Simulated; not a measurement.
Timings for CH4ClGeLi: PBE0 and CCSD(T)

CH4ClGeLi has 8 atoms, and is taken here as neutral and with spin multiplicity 1. A run at the CCSD(T)/def2-TZVP level (154 basis functions) finished in 46 s, on 2 threads of an Intel Xeon at 2.7 GHz. Every run below took under a minute.

Neighbour distances include: Ge–Cl 2.48 Å, Ge–C 2.08 Å, Li–Ge 2.51 Å, Li–Cl 2.18 Å. Single points, computed with an electronic-structure code. Each run used 2 threads of an Intel Xeon at 2.7 GHz.

Method   Basis                       Energy (hartree)  Correlation energy (hartree)  HOMO–LUMO gap (eV)  Dipole (D)  Wall time  Notes
PBE0     def2-TZVPD (190 functions)  −2584.85669       –                             5.29                4.57        6.9 s      also forces
CCSD(T)  def2-TZVP (154 functions)   −2583.32672       −0.72057                      –                   –           46 s       15 frozen orbitals

No cost ratio is given, since the runs differ in settings.

The CCSD(T)/def2-TZVP run was launched with:
    dft run input.yaml --threads 2 --pin off --max-ram 4350MiB --events-out events.jsonl --progress --plain --runs-dir runs

Each time is the wall time of a single run on a shared host, where other jobs can slow it. The program was a development build of December 2026, and later builds may differ in speed. Unless noted, its times include a search for a lower state from other starts. The results hold for the settings shown, and need not be converged.
